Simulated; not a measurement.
# What r²SCAN and PBE0 cost for C2H2BO

C2H2BO (SMILES C#CB[O-]) has 6 atoms, and is taken here with a charge of −1 and with spin multiplicity 3, which need not be its ground state. A run at the PBE0/def2-TZVPD level (169 basis functions) finished in 22 s, on 1 thread of an Arm Neoverse V2. Every run below took under a minute.

Neighbour distances include: B–O 1.29 Å, C–C 1.23 Å, B–C 1.61 Å, C–H 1.07 Å. Single point, computed with an electronic-structure code. Settings: def2-TZVPD (169 functions); unrestricted. PBE0 took 22 s on 1 thread of an Arm Neoverse V2. Result: energy −177.22973 hartree.

Another geometry was used too. Neighbour distances include: B–O 1.27 Å, C–C 1.21 Å, B–C 1.60 Å, C–H 1.06 Å. Single point, run with an electronic-structure code. Settings: def2-SVPD (99 functions); unrestricted; no search from other starts. r²SCAN-D4 took 3.3 s on 1 thread of an Arm Neoverse V2. Result: energy −177.14429 hartree.

The PBE0/def2-TZVPD run was launched with `dft run input.yaml --threads 1 --pin off --max-ram 2610MiB --events-out events.jsonl --progress --plain --runs-dir runs`.

Times are wall-clock times, each measured once on a shared host, where other jobs can slow it. The program was a development build of December 2026, and later builds may differ in speed. Unless noted, its times include a search for a lower state from other starts. Results belong to these settings; their convergence is not shown here.
